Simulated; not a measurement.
Timings for SiH4OCl3F: PBE, CCSD(T) and more

SiH4OCl3F has 10 atoms, and is taken here as neutral and with spin multiplicity 1. A run at the CCSD(T)/def2-TZVPP level (286 basis functions) finished in 3.8 min, on 8 threads of an Arm Neoverse V2.

Neighbour distances include: Si–Cl 2.02 to 2.03 Å, Si–F 1.60 Å, Cl–H 1.32 Å, Si–H 1.46 Å. No bond of normal length joins SiHCl2F, HCl and H2O, which come within 1.72 Å. The geometry need not be a minimum. Single points, computed with an electronic-structure code. Each run used 8 threads of an Arm Neoverse V2.

Method     Basis                       Energy (hartree)  Correlation energy (hartree)  HOMO–LUMO gap (eV)  Wall time  Notes
LDA        def2-TZVPP (286 functions)  −1841.07162       –                             –                   1.0 s
PBE-D4     def2-TZVPP (286 functions)  −1847.00473       –                             –                   1.5 s
B97M-V     def2-TZVPP (286 functions)  −1847.39851       –                             –                   6.0 s
r²SCAN-D4  def2-TZVPP (286 functions)  −1847.69859       –                             –                   3.1 s
HF         STO-3G (50 functions)       −1823.63219       –                             –                   0.15 s
B3LYP-D4   def2-TZVPP (286 functions)  −1847.97221       –                             –                   2.4 s
PBE0-D4    def2-TZVPP (286 functions)  −1847.14421       –                             8.79                2.9 s
ωB97M-V    def2-TZVPP (286 functions)  −1847.75077       –                             –                   6.5 s
B2PLYP     def2-TZVPP (286 functions)  −1847.28032       –                             –                   4.1 s      22 frozen orbitals
MP2        def2-QZVPP (514 functions)  −1845.77300       −1.33326                      –                   16 s       22 frozen orbitals
RPA@PBE    def2-TZVPP (286 functions)  −1846.25176       −1.94406                      –                   3.9 s      22 frozen orbitals
CCSD(T)    def2-TZVPP (286 functions)  −1845.70786       −1.32434                      –                   3.8 min    22 frozen orbitals

On like hardware and at like settings, B2PLYP/def2-TZVPP took about 2.7 times as long as PBE-D4/def2-TZVPP, RPA@PBE/def2-TZVPP about 2.6 times and CCSD(T)/def2-TZVPP about 150 times. No ratio to PBE-D4/def2-TZVPP is drawn for MP2/def2-QZVPP, since the runs differ in settings.

The CCSD(T)/def2-TZVPP run was launched with:
    dft run in.yaml --threads 8 --pin off --events-out ev --progress --plain --max-ram 19148MiB

Each time is the wall time of a single run on a host shared with other jobs, which makes it rough. The times of the program are those of a development build of December 2026. Unless noted, its times include a search for a lower state from other starts. Results belong to these settings; their convergence is not shown here.
